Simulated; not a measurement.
# C3H8OSi3 at 3 levels of theory: results, times and hardware

C3H8OSi3 (SMILES C#C[SiH2][SiH]([SiH3])C=O) has 15 atoms, and is taken here as neutral and with spin multiplicity 1. A run at the CCSD(T)/def2-SVP level (150 basis functions) needed 73 s, on 2 threads of an Intel Xeon at 2.5 GHz (Skylake/Cascade Lake). Every run below took under five minutes.

Neighbour distances include: Si–Si 2.35 Å, Si–C 1.84 to 1.94 Å, C–O 1.21 Å, C–C 1.22 Å. Single points, computed with an electronic-structure code. Hardware for each run: 2 threads of an Intel Xeon at 2.5 GHz (Skylake/Cascade Lake).
- MP2 (def2-TZVPP, 362 functions; 19 frozen orbitals): 54 s; energy −1061.00036 hartree, correlation energy −1.05078 hartree
- CCSD(T) (def2-SVP, 150 functions; 19 frozen orbitals): 73 s; energy −1060.38009 hartree, correlation energy −0.96226 hartree

No cost ratio is given, since the runs differ in settings.

Another geometry was used too. Neighbour distances include: Si–Si 2.32 to 2.33 Å, Si–C 1.85 to 1.91 Å, C–O 1.21 Å, C–C 1.20 Å. Single point, computed with an electronic-structure code. Settings: def2-SVP (150 functions); no search from other starts. r²SCAN-D4 took 6.6 s on 2 threads of an Intel Xeon at 2.5 GHz (Skylake/Cascade Lake). Result: energy −1062.12773 hartree, HOMO–LUMO gap 3.17 eV.

The CCSD(T)/def2-SVP run was launched with `dft run input.yaml --threads 2 --pin off --max-ram 5220MiB --events-out events.jsonl --progress --plain --runs-dir runs`.

Each time is the wall time of a single run on a shared host, where other jobs can slow it. The program was a development build of December 2026, and later builds may differ in speed. Unless noted, its times include a search for a lower state from other starts. Results belong to these settings; their convergence is not shown here.
